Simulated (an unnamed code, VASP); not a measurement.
# What PBE and r²SCAN cost for Ge2Si

The system is a crystal of composition Ge2Si. A run at the r²SCAN level (6 atoms, 6×6×6 k mesh) took 11 min in VASP, with 1 MPI rank on an Intel Xeon Platinum 8259CL (Cascade Lake).

Starting cell: 6 atoms, space group I4_1/amd, edges of 8.807 Å, angles of 154.1°, 154.1° and 36.9°, 21.62 Å³ per atom. Relaxation of cell and atoms, run with the unnamed code. Settings: plane waves to 420 eV with PAW; a 6×6×6 k mesh; no spin polarisation; PBE. Result: relaxed volume 22.38 Å³/atom, gap 0.50 eV.

A busy host probably lengthened the run of PBE.

Another cell: 6 atoms, space group I4_1/amd, edges of 4.212, 4.212 and 7.171 Å, angles of 72.9°, 72.9° and 90°, 19.29 Å³ per atom. Single point with forces and stress, run with VASP 6.6.1. Settings: plane waves to 520 eV with PAW (Ge_d, Si); a 6×6×6 k mesh; no spin polarisation. r²SCAN took 11 min with 1 MPI rank on an Intel Xeon Platinum 8259CL (Cascade Lake). Result: no gap, pressure 8.4 GPa, largest force 1.750 eV/Å.

The forces show that the atoms are well away from equilibrium. The time of r²SCAN includes a first step with PBE, which took 96 s.

Each step of the r²SCAN run was launched with `mpirun -np 1 vasp_std > vasp.out`.

Times are wall-clock times, each measured once on a shared host, where other jobs can slow it. The unnamed code was a development build of December 2026. Gaps are read on the k mesh, which can miss the band edges. The results hold for the settings shown, and need not be converged.
